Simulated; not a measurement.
How long does HSE06 take for Al47O72?

The system is a supercell of composition Al47O72 with a charge of −2 per cell. A run at the HSE06 level (119 atoms, 1×1×1 shifted k mesh) needed 1.9 min, on one NVIDIA GB300 GPU and 8 threads of an Arm Neoverse V2.

Cell: 119 atoms, edges of 9.548, 9.548 and 13.014 Å, angles of 90°, 90° and 120°, 8.63 Å³ per atom. Single point with forces, populations and analysis of states, run with an electronic-structure code. Settings: plane waves to 420 eV with PAW; a 1×1×1 shifted k mesh; spin-polarised; symmetry off. HSE06 took 1.9 min on one NVIDIA GB300 GPU and 8 threads of an Arm Neoverse V2. Result: gap 0.52 eV, largest force 0.730 eV/Å, net moment 1.00 μB.

At one k point in this cell, the results of HSE06 may be off. The forces show that the atoms are well away from equilibrium.

Starting cell: 119 atoms, edges of 9.548, 9.548 and 13.014 Å, angles of 90°, 90° and 120°, 8.63 Å³ per atom. Its atoms' positions may differ from those above. Relaxation of the atoms, computed with an electronic-structure code. Further output: populations. Settings: plane waves to 420 eV with PAW; a 1×1×1 shifted k mesh; spin-polarised; symmetry off. PBEsol took 24 s on one NVIDIA GB300 GPU and 8 threads of an Arm Neoverse V2. Result: gap 0.12 eV, net moment 1.00 μB.

Times are wall-clock times, each measured once on a host shared with other jobs, which makes it rough. Other jobs may have used the GPU too. The program was a development build of December 2026, and later builds may differ in speed. With spin, its times can include a search for a lower state. Gaps lie between the cell's highest filled and lowest empty level on the k mesh. The 1×1×1 mesh is coarse, and a denser one would cost more. The results hold for the settings shown, and need not be converged.
